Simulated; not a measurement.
# How long does HSE06 take for Si?

The system is a periodic cell of composition Si. A run at the HSE06 level (64 atoms, 1×1×1 shifted k mesh) finished in 27 s, on one NVIDIA H100 GPU and 2 threads of an AMD EPYC 7R13 (Zen 3).

Cell: 64 atoms, space group P1, edges of 10.866 Å, angles of 90°, 20.04 Å³ per atom. Single points with forces, populations and analysis of states, run with an electronic-structure code. Settings: plane waves to 420 eV with PAW; a 1×1×1 shifted k mesh; no spin polarisation; symmetry off. Each one ran with one NVIDIA H100 GPU and 2 threads of an AMD EPYC 7R13 (Zen 3).

| Method | Gap (eV) | Largest force (eV/Å) | Wall time |
| --- | --- | --- | --- |
| PBE | 0.81 | 7.215 | 3.7 s |
| HSE06 | 1.39 | 7.525 | 27 s |

No ratio is drawn from the two times, because of a GPU on a shared host. From PBE to HSE06 the gap goes from 0.81 to 1.39 eV. The forces show that the atoms are well away from equilibrium.

The HSE06 run was launched with `dft run in.yaml --threads 2 --pin off --max-ram 20900MiB --runs-dir r --events-out ev --progress --plain --backend cuda --devices 0, --max-vram 18GiB`.

Each time is the wall time of a single run on a shared host, where other jobs can slow it. Other jobs may have used the GPU too. The program was a development build of December 2026, and later builds may differ in speed. Gaps are read on the k mesh, which can miss the band edges. The results hold for the settings shown, and need not be converged.
